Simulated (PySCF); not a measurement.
# C5H4F2: results and run times by method

C5H4F2 (SMILES C=C=C=CC(F)F) has 11 atoms, and is taken here as neutral and with spin multiplicity 1. An NMR calculation at the B97-2/pcSseg-1 level (139 basis functions) needed 11 s in PySCF, on 1 thread of an Arm Neoverse V1.

Neighbour distances: C–F 1.35 Å, C–C 1.27 to 1.49 Å, C–H 1.10 Å. NMR calculations, run with PySCF 2.14.0 (with in-house routines). Settings: pcSseg-1 (139 functions); density fitting. Each one ran with 1 thread of an Arm Neoverse V1.
- KT2: 16 s; mean C shielding 49.9 ppm, mean H shielding 25.34 ppm, HOMO–LUMO gap 3.58 eV
- PBE: 16 s; mean C shielding 38.5 ppm, mean H shielding 25.23 ppm, HOMO–LUMO gap 3.56 eV
- B97-2: 11 s; mean C shielding 44.5 ppm, mean H shielding 25.47 ppm, HOMO–LUMO gap 5.13 eV
- CAM-B3LYP: 15 s; mean C shielding 37.3 ppm, mean H shielding 25.46 ppm, HOMO–LUMO gap 7.70 eV
- WP04: 11 s; mean C shielding 31.1 ppm, mean H shielding 25.80 ppm, HOMO–LUMO gap 4.45 eV

With matching settings and hardware, WP04 took about 0.68 times as long as PBE. A ratio under one can come from fewer iterations or a quieter host.

Each time is the wall time of a single run on a host shared with other jobs, which makes it rough. The results hold for the settings shown, and need not be converged.
